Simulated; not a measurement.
CuSe at 2 levels of theory: results, times and hardware

The system is a periodic cell of composition CuSe. A relaxation of cell and atoms at the r²SCAN+U level (4 atoms, 6×6×4 k mesh) took 94 s, on 1 thread of an Intel Xeon Platinum 8375C (Ice Lake).

Starting cell: 4 atoms, edges of 3.385, 3.385 and 6.071 Å, angles of 90.1°, 90.1° and 89.4°, 17.39 Å³ per atom. Relaxation of cell and atoms, run with an electronic-structure code. Settings: plane waves to 500 eV with PAW; a 6×6×4 k mesh; no spin polarisation. r²SCAN+U (U = 4 eV on Cu) took 94 s on 1 thread of an Intel Xeon Platinum 8375C (Ice Lake). Result: relaxed volume 21.15 Å³/atom, no gap.

Starting cell: 4 atoms, edges of 3.778, 3.778 and 6.158 Å, angles of 90.1°, 90.1° and 89.8°, 21.98 Å³ per atom. Relaxation of cell and atoms, computed with an electronic-structure code. Settings: plane waves to 420 eV with PAW; a 12×12×8 k mesh; no spin polarisation. PBE+U (U = 4 eV on Cu) took 3.8 min on 1 thread of an Intel Xeon Platinum 8488C (Sapphire Rapids). Result: relaxed volume 21.99 Å³/atom, no gap.

The r²SCAN+U run was launched with:
    dft run input.yaml --threads 1 --pin off --max-ram 2560MiB --backend cpu --events-out ev --progress --plain --runs-dir out

Times are wall-clock times, each measured once on a host shared with other jobs, which makes it rough. The times of the program are those of a development build of December 2026. Results belong to these settings; their convergence is not shown here.
